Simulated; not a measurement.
# AlSiH7O: results and run times by method

AlSiH7O has 10 atoms, and is taken here as neutral and with spin multiplicity 1. A geometry optimisation at the B3LYP-D4/6-31G* level (67 basis functions) needed 75 s, on 1 thread of an Arm Neoverse V2.

Neighbour distances at the start include: Si–O 1.65 Å, Al–O 1.75 Å, Si–H 1.49 Å, Al–H 1.58 Å. No bond of normal length joins AlSiH5O and H2, which come within 2.22 Å. Geometry optimisation, computed with an electronic-structure code. Settings: 6-31G* (67 functions). B3LYP-D4 took 75 s on 1 thread of an Arm Neoverse V2. Result: energy −611.41478 hartree, dipole 0.46 D.

Neighbour distances at the start include: Si–O 1.68 Å, Al–O 1.76 Å, Si–H 1.50 to 1.51 Å, Al–H 1.59 Å. No bond of normal length joins AlSiH5O and H2, which come within 2.22 Å. Geometry optimisation, computed with an electronic-structure code. Settings: def2-SVP (85 functions). PBE took 15 s on 2 threads of an Intel Xeon 6975P-C (Granite Rapids). Result: energy −610.76748 hartree, dipole 1.02 D.

The B3LYP-D4/6-31G* run was launched with `dft run input.yaml --threads 1 --pin off --max-ram 2048MiB --backend cpu --events-out ev --progress --plain --runs-dir out`.

Each time is the wall time of a single run on a host shared with other jobs, which makes it rough. The program was a development build of December 2026, and later builds may differ in speed. Unless noted, its times include a search for a lower state from other starts. The results hold for the settings shown, and need not be converged.
